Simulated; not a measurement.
# C3H7Cl3Si at 3 levels of theory: results, times and hardware

C3H7Cl3Si has 14 atoms, and is taken here as neutral and with spin multiplicity 3, which need not be its ground state. A run at the PBE0-D4/def2-TZVP level (283 basis functions) needed 25 s, on one NVIDIA H100 GPU and 2 threads of an AMD EPYC 7R13 (Zen 3).

Neighbour distances: Si–Cl 2.07 Å, Si–C 1.88 Å, C–C 1.54 Å, C–H 1.11 Å. Single points, run with an electronic-structure code. Settings: def2-TZVP (283 functions); unrestricted; no search from other starts. Each one ran with one NVIDIA H100 GPU and 2 threads of an AMD EPYC 7R13 (Zen 3).
- PBE-D4 (started from an earlier run): 13 s; energy −1787.79806 hartree
- r²SCAN-D4 (started from an earlier run): 22 s; energy −1788.46565 hartree
- PBE0-D4: 25 s; energy −1787.93358 hartree

No ratio to PBE-D4 is drawn for r²SCAN-D4 or PBE0-D4, because of different settings or a start from an earlier run.

The PBE0-D4 run was launched with `dft run in.yaml --threads 2 --pin off --events-out ev --progress --plain --max-ram 32768MiB --backend cuda --devices 0, --max-vram 18GiB`.

Each time is the wall time of a single run on a host shared with other jobs, which makes it rough. Other jobs may have used the GPU too. The times of the program are those of a development build of December 2026. The results hold for the settings shown, and need not be converged.
